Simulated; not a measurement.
# C3H8AlLi at 2 levels of theory: results, times and hardware

C3H8AlLi has 13 atoms, and is taken here as neutral and with spin multiplicity 1. A run at the r²SCAN-D4/def2-SVP level (109 basis functions) took 2.3 s, on 2 threads of an Arm Neoverse V2. Every run below took under ten seconds.

Neighbour distances include: Al–C 1.97 Å, Li–Al 2.88 Å, C–C 1.34 to 1.50 Å, Li–C 2.07 to 2.47 Å. Single points, computed with an electronic-structure code. Each one ran with 2 threads of an Arm Neoverse V2.

| Method | Basis | Energy (hartree) | Wall time | Notes |
| --- | --- | --- | --- | --- |
| r²SCAN-D4 | def2-SVP (109 functions) | −368.70246 | 2.3 s | no search from other starts |
| HF | STO-3G (37 functions) | −363.16104 | 0.14 s |  |

No ratio is drawn from the two times, since the runs differ in settings.

The r²SCAN-D4/def2-SVP run was launched with `dft run input.yaml --threads 2 --pin off --max-ram 4350MiB --events-out events.jsonl --progress --plain --runs-dir runs`.

Each time is the wall time of a single run on a host shared with other jobs, which makes it rough. The times of the program are those of a development build of December 2026. Unless noted, its times include a search for a lower state from other starts. Results belong to these settings; their convergence is not shown here.
